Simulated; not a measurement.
# How long does CCSD(T) take for H2TeSO?

H2TeSO has 5 atoms, and is taken here as neutral and with spin multiplicity 1. A run at the CCSD(T)/def2-TZVPP level (151 basis functions) finished in 30 s, on 2 threads of an Intel Xeon Platinum 8259CL (Cascade Lake). Every run below took under a minute.

Neighbour distances: Te–S 2.22 Å, Te–O 1.95 Å, Te–H 1.70 Å, O–H 0.97 Å. Single points, computed with an electronic-structure code. Settings: def2-TZVPP (151 functions); core potential. Each run used 2 threads of an Intel Xeon Platinum 8259CL (Cascade Lake).

| Method | Energy (hartree) | Correlation energy (hartree) | HOMO–LUMO gap (eV) | Wall time | Notes |
| --- | --- | --- | --- | --- | --- |
| PBE-D4 | −742.43012 | – | – | 1.6 s |  |
| r²SCAN-D4 | −742.71854 | – | – | 3.3 s |  |
| B3LYP-D4 | −742.78779 | – | – | 2.4 s |  |
| PBE0-D4 | −742.46879 | – | 4.78 | 2.4 s |  |
| ωB97M-V | −742.59466 | – | – | 7.5 s |  |
| CCSD(T) | −741.48963 | −0.91616 | – | 30 s | 10 frozen orbitals |

On like hardware and at like settings, r²SCAN-D4 took about 2.0 times as long as PBE-D4, ωB97M-V about 4.6 times and CCSD(T) about 18 times.

The CCSD(T) run was launched with `dft run in.yaml --threads 2 --pin off --events-out ev --progress --plain --max-ram 4352MiB`.

Each time is the wall time of a single run on a shared host, where other jobs can slow it. The times of the program are those of a development build of December 2026. Unless noted, its times include a search for a lower state from other starts. Results belong to these settings; their convergence is not shown here.
